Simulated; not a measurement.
# The cost of calculations on CH7N3Si

CH7N3Si (SMILES N=C[SiH](N)N) has 12 atoms, and is taken here as neutral and with spin multiplicity 1. A run at the CCSD(T)/def2-TZVPP level (264 basis functions) needed 3.1 min, on 4 threads of an Arm Neoverse V1. Every run below took under five minutes.

Neighbour distances include: Si–N 1.70 to 1.71 Å, Si–C 1.90 Å, C–N 1.27 Å, Si–H 1.49 Å. Single points, run with an electronic-structure code. Hardware for each run: 4 threads of an Arm Neoverse V1.

| Method | Basis | Energy (hartree) | Correlation energy (hartree) | HOMO–LUMO gap (eV) | Dipole (D) | Wall time | Notes |
| --- | --- | --- | --- | --- | --- | --- | --- |
| PBE-D4 | def2-TZVPP (264 functions) | −495.81175 | – | 3.66 | 1.43 | 2.7 s | also forces |
| r²SCAN-D4 | def2-TZVPP (264 functions) | −496.06723 | – | 4.14 | 1.47 | 4.9 s | also forces |
| PBE0-D4 | def2-TZVPP (264 functions) | −495.85179 | – | 6.14 | – | 3.1 s |  |
| ωB97M-V | def2-TZVPP (264 functions) | −496.10749 | – | 10.63 | 1.50 | 12 s | also forces |
| ωB97X-V | def2-TZVPP (264 functions) | −496.09785 | – | 10.87 | – | 8.0 s |  |
| B2PLYP | def2-TZVPP (264 functions) | −495.92490 | – | – | – | 6.0 s | 9 frozen orbitals |
| MP2 | def2-QZVPP (508 functions) | −495.36761 | −0.97632 | – | – | 26 s | 9 frozen orbitals |
| CCSD(T) | def2-TZVPP (264 functions) | −495.36010 | −0.98837 | – | – | 3.1 min | 9 frozen orbitals |

With matching settings and hardware, r²SCAN-D4/def2-TZVPP took about 1.8 times as long as PBE-D4/def2-TZVPP, and ωB97M-V/def2-TZVPP about 4.2 times. No ratio to PBE-D4/def2-TZVPP is drawn for the other higher levels, since the runs differ in settings.

The CCSD(T)/def2-TZVPP run was launched with `dft run in.yaml --threads 4 --pin off --events-out ev --progress --plain --max-ram 10444MiB`.

Times are wall-clock times, each measured once on a host shared with other jobs, which makes it rough. The times of the program are those of a development build of December 2026. Unless noted, its times include a search for a lower state from other starts. The results hold for the settings shown, and need not be converged.
